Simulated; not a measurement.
C6H15Ga: results and run times by method

C6H15Ga has 22 atoms, and is taken here with a charge of +1 and with spin multiplicity 2. A run at the CCSD(T)/def2-TZVPP level (444 basis functions) needed 3.4 min, on one NVIDIA H100 GPU and 4 threads of an AMD EPYC 7R13 (Zen 3).

Neighbour distances: Ga–C 1.99 Å, C–C 1.52 Å, C–H 1.09 to 1.10 Å. Single points, computed with an electronic-structure code. Settings: unrestricted. Each run used one NVIDIA H100 GPU and 4 threads of an AMD EPYC 7R13 (Zen 3).

Method     Basis                       Energy (hartree)  Correlation energy (hartree)  Wall time  Notes
PBE-D4     def2-TZVPP (444 functions)  −2161.67814       –                             13 s
r²SCAN-D4  def2-TZVPP (444 functions)  −2162.14046       –                             11 s
B3LYP-D4   def2-TZVPP (444 functions)  −2162.38613       –                             20 s
PBE0-D4    def2-TZVPP (444 functions)  −2161.75469       –                             12 s
ωB97M-V    def2-TZVPP (444 functions)  −2162.02718       –                             20 s
B2PLYP     def2-TZVPP (444 functions)  −2161.68684       –                             9.5 s      15 frozen orbitals
MP2        def2-QZVPP (881 functions)  −2160.60021       −1.57861                      24 s       15 frozen orbitals
CCSD(T)    def2-TZVPP (444 functions)  −2160.36530       −1.39554                      3.4 min    15 frozen orbitals

No ratio to PBE-D4/def2-TZVPP is drawn for the higher levels, because of different settings or searches for a lower state.

The CCSD(T)/def2-TZVPP run was launched with:
    dft run in.yaml --threads 4 --pin off --events-out ev --progress --plain --max-ram 63488MiB --backend cuda --devices 0, --max-vram 37GiB

Each time is the wall time of a single run on a shared host, where other jobs can slow it. Other jobs may have used the GPU too. The program was a development build of December 2026, and later builds may differ in speed. Unless noted, its times include a search for a lower state from other starts. Results belong to these settings; their convergence is not shown here.
